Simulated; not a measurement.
# Ni14AlSi16 at 3 levels of theory: results, times and hardware

The system is a supercell of composition Ni14AlSi16. A run at the r²SCAN level (31 atoms, 3×2×3 k mesh) finished in 6.2 s, on one NVIDIA H100 GPU and 2 threads of an AMD EPYC 7R13 (Zen 3). Every run below took under ten seconds.

Cell: 31 atoms, edges of 8.324 Å, angles of 103.8°, 131.8° and 95.5°, 12.61 Å³ per atom. Single points with forces, computed with an electronic-structure code. Settings: a 3×2×3 k mesh; no spin polarisation. Each run used one NVIDIA H100 GPU and 2 threads of an AMD EPYC 7R13 (Zen 3).
- LDA (plane waves to 420 eV with PAW (an earlier set)): 4.3 s; no gap, largest force 0.298 eV/Å
- PBEsol (plane waves to 420 eV with PAW (an earlier set)): 3.3 s; no gap, largest force 0.161 eV/Å
- r²SCAN (plane waves to 500 eV with PAW (an earlier set)): 6.2 s; no gap, largest force 0.214 eV/Å

No ratio to LDA is drawn for r²SCAN, since the runs differ in settings.

Times are wall-clock times, each measured once on a shared host, where other jobs can slow it. Other jobs may have used the GPU too. The program was a development build of December 2026, and later builds may differ in speed. Results belong to these settings; their convergence is not shown here.
